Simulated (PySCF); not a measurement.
C6H9NO at 2 levels of theory: results, times and hardware

C6H9NO (SMILES NC(=O)C=C1CCC1) has 17 atoms, and is taken here as neutral and with spin multiplicity 1. A TDDFT calculation at the PBE0/def2-SVPD level (235 basis functions) needed 69 s in PySCF, on 1 thread of an Arm Neoverse N1. Every run below took under five minutes.

Neighbour distances include: C–O 1.22 Å, C–N 1.36 Å, C–C 1.33 to 1.54 Å, N–H 1.00 to 1.01 Å. TDDFT calculations with polarisability, computed with PySCF 2.14.0 (with in-house routines). Settings: def2-SVPD (235 functions); density fitting. Hardware for each run: 1 thread of an Arm Neoverse N1.

Method  Lowest singlet excitation (eV)  HOMO–LUMO gap (eV)  Wall time  Notes
PBE     3.91                            3.80                81 s       6 singlets
PBE0    4.67                            6.37                69 s       6 singlets and 2 triplets

No cost ratio is given, since the runs differ in settings.

Times are wall-clock times, each measured once on a shared host, where other jobs can slow it. The results hold for the settings shown, and need not be converged.
